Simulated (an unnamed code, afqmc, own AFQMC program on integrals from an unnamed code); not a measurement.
# Timings for AlSiH3: PBE, CCSDT(Q) and more

AlSiH3 has 5 atoms, and is taken here as neutral and with spin multiplicity 3, which need not be its ground state. A run at the CCSDT(Q)/cc-pVTZ level (110 basis functions) finished in 14 s in the unnamed code, on one NVIDIA H100 GPU and 2 threads of an AMD EPYC 7R13 (Zen 3).

Neighbour distances: Al–Si 2.56 Å, Si–H 1.53 Å, Al–H 1.60 Å. Single points, computed with the unnamed code. Settings: unrestricted.

| Method | Basis | Energy (hartree) | Correlation energy (hartree) | Wall time | Hardware | Notes |
| --- | --- | --- | --- | --- | --- | --- |
| PBE | cc-pVTZ (110 functions) | −533.33692 | – | 2.1 s | 1 × NVIDIA H100 + 2 threads, AMD EPYC 7R13 (Zen 3) |  |
| B97M-V | cc-pVTZ (110 functions) | −533.50580 | – | 2.8 s | 1 × NVIDIA H100 + 2 threads, AMD EPYC 7R13 (Zen 3) |  |
| r²SCAN | cc-pVTZ (110 functions) | −533.57553 | – | 2.4 s | 1 × NVIDIA H100 + 2 threads, AMD EPYC 7R13 (Zen 3) |  |
| HF | cc-pVTZ (110 functions) | −532.52963 | – | 3.8 s | 1 thread, AMD EPYC 7R13 (Zen 3) |  |
| B3LYP | cc-pVTZ (110 functions) | −533.67500 | – | 1.4 s | 1 × NVIDIA H100 + 2 threads, AMD EPYC 7R13 (Zen 3) |  |
| PBE0 | cc-pVTZ (110 functions) | −533.39022 | – | 2.8 s | 1 × NVIDIA H100 + 2 threads, AMD EPYC 7R13 (Zen 3) |  |
| ωB97M-V | cc-pVTZ (110 functions) | −533.57396 | – | 2.5 s | 1 × NVIDIA H100 + 2 threads, AMD EPYC 7R13 (Zen 3) |  |
| B2PLYP | cc-pVTZ (110 functions) | −533.38475 | – | 1.7 s | 1 × NVIDIA H100 + 2 threads, AMD EPYC 7R13 (Zen 3) | 10 frozen orbitals |
| MP2 | def2-QZVPP (230 functions) | −532.71465 | −0.17705 | 13 s | 1 thread, Arm Neoverse V2 | 10 frozen orbitals |
| RPA@PBE | cc-pVTZ (110 functions) | −532.88290 | −0.38176 | 3.2 s | 1 × NVIDIA H100 + 2 threads, AMD EPYC 7R13 (Zen 3) | 10 frozen orbitals |
| CCSD(T) | cc-pVTZ (110 functions) | −532.74087 | −0.21122 | 2.5 s | 1 × NVIDIA H100 + 2 threads, AMD EPYC 7R13 (Zen 3) | 10 frozen orbitals |
| CCSDT(Q) | cc-pVTZ (110 functions) | −532.74290 | −0.21325 | 14 s | 1 × NVIDIA H100 + 2 threads, AMD EPYC 7R13 (Zen 3) | 10 frozen orbitals |

No ratio to PBE/cc-pVTZ is drawn for the higher levels, because of different hardware or settings or searches for a lower state. CCSDT(Q)/cc-pVTZ lies 2.03 millihartree below CCSD(T)/cc-pVTZ. A busy host probably lengthened the run of HF/cc-pVTZ.

The geometry is the same as above. Single point, computed with afqmc (an in-house AFQMC program). Settings: cc-pVDZ (51 functions); unrestricted; 10 correlated electrons; integrals made beforehand. AFQMC/HF (phaseless, with the HF trial state; statistical error 1.14 millihartree) result: energy −532.68914 hartree.

Another geometry was used too. Neighbour distances: Al–Si 2.38 Å, Si–H 1.48 Å, Al–H 1.51 to 1.72 Å. The geometry need not be a minimum. Single points, computed with the unnamed code. Hardware for each run: 1 thread of an Arm Neoverse N1.

| Method | Basis | Energy (hartree) | Wall time | Notes |
| --- | --- | --- | --- | --- |
| PBE | cc-pVDZ (51 functions) | −533.32091 | 2.3 s | unrestricted |
| MRCISD+Q(2,6) | 6-31G (32 functions) | −532.53768 | 2.5 s | frozen core; restricted open-shell |

No ratio is drawn from the two times, since the runs differ in settings.

The CCSDT(Q)/cc-pVTZ run was launched with `dft run in.yaml --threads 2 --pin off --events-out ev --progress --plain --max-ram 16896MiB --backend cuda --devices 0, --max-vram 18GiB`.

Times are wall-clock times, each measured once on a host shared with other jobs, which makes it rough. Other jobs may have used the GPU too. The times of the unnamed code are those of a development build of December 2026. Unless noted, its times include a search for a lower state from other starts. Results belong to these settings; their convergence is not shown here.
